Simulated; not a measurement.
# What r²SCANh and MP2 cost for CH5ClSSi

CH5ClSSi has 9 atoms, and is taken here with a charge of +1 and with spin multiplicity 2. A run at the MP2/def2-TZVPD level (217 basis functions) needed 55 s, on 2 threads of an Intel Xeon Platinum 8488C (Sapphire Rapids). Every run below took under a minute.

Neighbour distances include: Si–S 2.14 Å, C–Cl 1.79 Å, Si–C 1.88 Å, S–H 1.34 Å. Single point with forces, computed with an electronic-structure code. Settings: def2-TZVPD (217 functions); unrestricted. MP2 (no frozen orbitals) took 55 s on 2 threads of an Intel Xeon Platinum 8488C (Sapphire Rapids). Result: energy −1187.43304 hartree, correlation energy −0.93712 hartree.

Another geometry was used too. Neighbour distances include: Si–S 2.21 Å, C–Cl 1.78 Å, Si–C 1.88 Å, S–H 1.37 Å. The geometry need not be a minimum. Single point with forces, computed with an electronic-structure code. Settings: def2-mTZVPP (125 functions); unrestricted. r²SCANh took 8.0 s on 2 threads of an Intel Xeon Platinum 8488C (Sapphire Rapids). Result: energy −1188.59380 hartree.

The MP2/def2-TZVPD run was launched with `dft run in.yaml --threads 2 --pin off --events-out ev --progress --plain --max-ram 4352MiB`.

Each time is the wall time of a single run on a host shared with other jobs, which makes it rough. The program was a development build of December 2026, and later builds may differ in speed. Unless noted, its times include a search for a lower state from other starts. Results belong to these settings; their convergence is not shown here.
